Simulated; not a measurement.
The cost of calculations on C2H4F2OSi

C2H4F2OSi (SMILES F[SiH2]C1(F)CO1) has 10 atoms, and is taken here as neutral and with spin multiplicity 1. A run at the CCSD(T)/def2-TZVPP level (253 basis functions) finished in 96 s, on 4 threads of an Intel Xeon Platinum 8559C (Emerald Rapids). Every run below took under five minutes.

Neighbour distances include: Si–F 1.60 Å, Si–C 1.89 Å, C–F 1.37 Å, C–O 1.39 to 1.43 Å. Single points, run with an electronic-structure code. Each one ran with 4 threads of an Intel Xeon Platinum 8559C (Emerald Rapids).

Method      Basis                       Energy (hartree)  Correlation energy (hartree)  HOMO–LUMO gap (eV)  Dipole (D)  Wall time  Notes
LDA         def2-TZVPP (253 functions)  −639.51655        –                             5.67                –           0.95 s
BLYP-D4     def2-TZVPP (253 functions)  −643.14969        –                             5.83                –           1.4 s
B97M-V      def2-TZVPP (253 functions)  −643.02856        –                             6.48                –           3.9 s
r²SCAN-D4   def2-TZVPP (253 functions)  −643.00924        –                             6.53                1.40        2.8 s      also forces
HSE06-D4    def2-TZVPP (253 functions)  −642.69435        –                             7.49                –           2.6 s
PBE0-D4     def2-TZVPP (253 functions)  −642.71698        –                             8.28                –           1.9 s
r²SCANh-D4  def2-TZVPP (253 functions)  −642.98756        –                             7.43                –           3.0 s
B2PLYP      def2-TZVPP (253 functions)  −642.85381        –                             –                   –           3.9 s      10 frozen orbitals
MP2         def2-QZVPP (475 functions)  −642.20838        −1.27066                      –                   –           15 s       10 frozen orbitals
RPA@PBE     def2-TZVPP (253 functions)  −642.66755        −1.83372                      –                   –           3.1 s      10 frozen orbitals
CCSD(T)     def2-TZVPP (253 functions)  −642.15407        −1.24166                      –                   –           96 s       10 frozen orbitals

With matching settings and hardware, B2PLYP/def2-TZVPP took about 2.8 times as long as BLYP-D4/def2-TZVPP, RPA@PBE/def2-TZVPP about 2.2 times and CCSD(T)/def2-TZVPP about 69 times. No ratio to BLYP-D4/def2-TZVPP is drawn for r²SCAN-D4/def2-TZVPP or MP2/def2-QZVPP, since the runs differ in settings.

The CCSD(T)/def2-TZVPP run was launched with:
    dft run in.yaml --threads 4 --pin off --events-out ev --progress --plain --max-ram 10444MiB

Times are wall-clock times, each measured once on a host shared with other jobs, which makes it rough. The program was a development build of December 2026, and later builds may differ in speed. Unless noted, its times include a search for a lower state from other starts. Results belong to these settings; their convergence is not shown here.
